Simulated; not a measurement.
# How long does r²SCAN take for LuTiO3?

The system is a crystal of composition LuTiO3. A run at the r²SCAN level (10 atoms, 10×10×4 k mesh) needed 3.2 min, on 1 thread of an Intel Xeon 6975P-C (Granite Rapids). Every run below took under five minutes.

Cell: 10 atoms, space group Cmcm, edges of 5.211, 5.211 and 7.208 Å, angles of 90°, 90° and 145.9°, 10.97 Å³ per atom. Single points with forces, stress and populations, run with an electronic-structure code. Settings: a 10×10×4 k mesh; spin-polarised. Each one ran with 1 thread of an Intel Xeon 6975P-C (Granite Rapids).

| Method | Basis | Gap (eV) | Pressure (GPa) | Largest force (eV/Å) | Net moment (μB) | Wall time | Notes |
| --- | --- | --- | --- | --- | --- | --- | --- |
| PBE | PAW, 420 eV | none | 0.0 | 0.003 | 0.81 | 4.5 min | also bands on a path, DOS, Bader charges and fields on a grid |
| r²SCAN | PAW, 500 eV | none | −2.7 | 0.358 | 1.89 | 3.2 min |  |

No ratio is drawn from the two times, since the runs differ in settings.

The r²SCAN run was launched with `dft run input.yaml --threads 1 --pin off --max-ram 2560MiB --backend cpu --events-out ev --progress --plain --runs-dir out`.

Each time is the wall time of a single run on a host shared with other jobs, which makes it rough. The program was a development build of December 2026, and later builds may differ in speed. With spin, its times can include a search for a lower state. Some runs may not have reached the lowest state. The results hold for the settings shown, and need not be converged.
